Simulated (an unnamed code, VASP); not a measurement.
# SrCaTi2O6: results and run times by method

The system is a periodic cell of composition SrCaTi2O6. A run at the HSE06 level (40 atoms, 1×1×1 shifted k mesh) finished in 20 min in VASP, with 1 MPI rank on an AMD EPYC (Zen 5).

Cell: 40 atoms, space group P1, edges of 7.720 Å, angles of 90°, 11.50 Å³ per atom. Single points with forces and stress, computed with VASP 6.6.1. Settings: plane waves to 520 eV with PAW (Ca_sv, O, Sr_sv, Ti_sv); a 1×1×1 shifted k mesh; no spin polarisation; symmetry off.

| Method | Gap (eV) | Pressure (GPa) | Largest force (eV/Å) | Wall time | Hardware | Notes |
| --- | --- | --- | --- | --- | --- | --- |
| PBEsol | 2.86 | 0.7 | 0.185 | 28 min | 1 MPI rank, AMD EPYC 7R43 (Zen 3) |  |
| HSE06 | 4.60 | 0.8 | 0.196 | 20 min | 1 MPI rank, AMD EPYC (Zen 5) | PRECFOCK = Fast |

No cost ratio is given, since the runs differ in hardware and settings. The gap is 1.74 eV wider with HSE06 than with PBEsol. The time of HSE06 includes a first step with PBE, which took 3.4 min.

The cell is the same as above. Single point with forces, populations and analysis of states, run with the unnamed code. Settings: plane waves to 420 eV with PAW; a 1×1×1 shifted k mesh; no spin polarisation; symmetry off. HSE06 result: gap 4.59 eV, largest force 0.224 eV/Å.

Each step of the HSE06 (VASP) run was launched with `mpirun -np 1 vasp_std > vasp.out`.

Times are wall-clock times, each measured once on a host shared with other jobs, which makes it rough. The unnamed code was a development build of December 2026. Gaps are read on the k mesh, which can miss the band edges. The 1×1×1 mesh is coarse, and a denser one would cost more. The results hold for the settings shown, and need not be converged.
